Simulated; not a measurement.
# CH5BeNS: results and run times by method

CH5BeNS (SMILES C=[NH+][BeH-][SH]) has 9 atoms, and is taken here as neutral and with spin multiplicity 1. A run at the r²SCAN-D4/def2-SVP level (80 basis functions) took 1.3 s, on 2 threads of an AMD EPYC 7R43 (Zen 3). Every run below took under ten seconds.

Neighbour distances include: Be–S 1.99 Å, C–N 1.26 Å, Be–N 1.71 Å, S–H 1.31 Å. Single points, computed with an electronic-structure code. Hardware for each run: 2 threads of an AMD EPYC 7R43 (Zen 3).
- r²SCAN-D4 (def2-SVP, 80 functions; no search from other starts): 1.3 s; energy −508.52297 hartree
- HF (STO-3G, 29 functions): 0.20 s; energy −501.69090 hartree

No cost ratio is given, since the runs differ in settings.

The r²SCAN-D4/def2-SVP run was launched with `dft run input.yaml --threads 2 --pin off --max-ram 4350MiB --events-out events.jsonl --progress --plain --runs-dir runs`.

Each time is the wall time of a single run on a shared host, where other jobs can slow it. The program was a development build of December 2026, and later builds may differ in speed. Unless noted, its times include a search for a lower state from other starts. The results hold for the settings shown, and need not be converged.
